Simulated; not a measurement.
# How long does CCSD(T) take for C2H10N2Si?

C2H10N2Si (SMILES CC(N)(N)[SiH3]) has 15 atoms, and is taken here as neutral and with spin multiplicity 1. A run at the CCSD(T)/def2-TZVPP level (306 basis functions) needed 14 min, on 4 threads of an Arm Neoverse V2.

Neighbour distances include: Si–C 1.91 Å, C–N 1.46 Å, C–C 1.52 Å, Si–H 1.49 Å. Single points, run with an electronic-structure code. Each run used 4 threads of an Arm Neoverse V2.

| Method | Basis | Energy (hartree) | Correlation energy (hartree) | HOMO–LUMO gap (eV) | Dipole (D) | Wall time | Notes |
| --- | --- | --- | --- | --- | --- | --- | --- |
| BLYP-D4 | def2-TZVPP (306 functions) | −481.22730 | – | 4.78 | – | 2.7 s |  |
| revPBE-D4 | def2-TZVPP (306 functions) | −481.21347 | – | 4.88 | – | 2.7 s |  |
| B97M-V | def2-TZVPP (306 functions) | −481.20797 | – | 5.37 | – | 12 s |  |
| r²SCAN-D4 | def2-TZVPP (306 functions) | −481.16167 | – | 5.55 | 1.01 | 6.0 s | also forces |
| HF | 6-31++G** (154 functions) | −479.37258 | – | – | – | 3.7 s |  |
| BHLYP-D4 | def2-TZVPP (306 functions) | −481.19288 | – | 8.92 | – | 3.8 s |  |
| HSE06-D4 | def2-TZVPP (306 functions) | −480.94049 | – | 6.17 | – | 3.9 s |  |
| PBE0-D4 | def2-TZVPP (306 functions) | −480.95899 | – | 6.94 | – | 3.6 s |  |
| B2PLYP | def2-TZVPP (306 functions) | −481.01002 | – | – | – | 7.0 s | 9 frozen orbitals |
| MP2 | def2-QZVPP (598 functions) | −480.45433 | −0.97812 | – | – | 32 s | 9 frozen orbitals |
| RPA@PBE | def2-TZVPP (306 functions) | −480.93946 | −1.53999 | – | – | 7.5 s | 9 frozen orbitals |
| CCSD(T) | def2-TZVPP (306 functions) | −480.46536 | −1.00754 | – | – | 14 min | 9 frozen orbitals |

At the same numerical settings on the same kind of machine, B2PLYP/def2-TZVPP took about 2.6 times as long as BLYP-D4/def2-TZVPP, RPA@PBE/def2-TZVPP about 2.8 times and CCSD(T)/def2-TZVPP about 320 times. No ratio to BLYP-D4/def2-TZVPP is drawn for r²SCAN-D4/def2-TZVPP or MP2/def2-QZVPP, since the runs differ in settings.

The CCSD(T)/def2-TZVPP run was launched with `dft run in.yaml --threads 4 --pin off --events-out ev --progress --plain --max-ram 10444MiB`.

Each time is the wall time of a single run on a shared host, where other jobs can slow it. The times of the program are those of a development build of December 2026. Unless noted, its times include a search for a lower state from other starts. The results hold for the settings shown, and need not be converged.
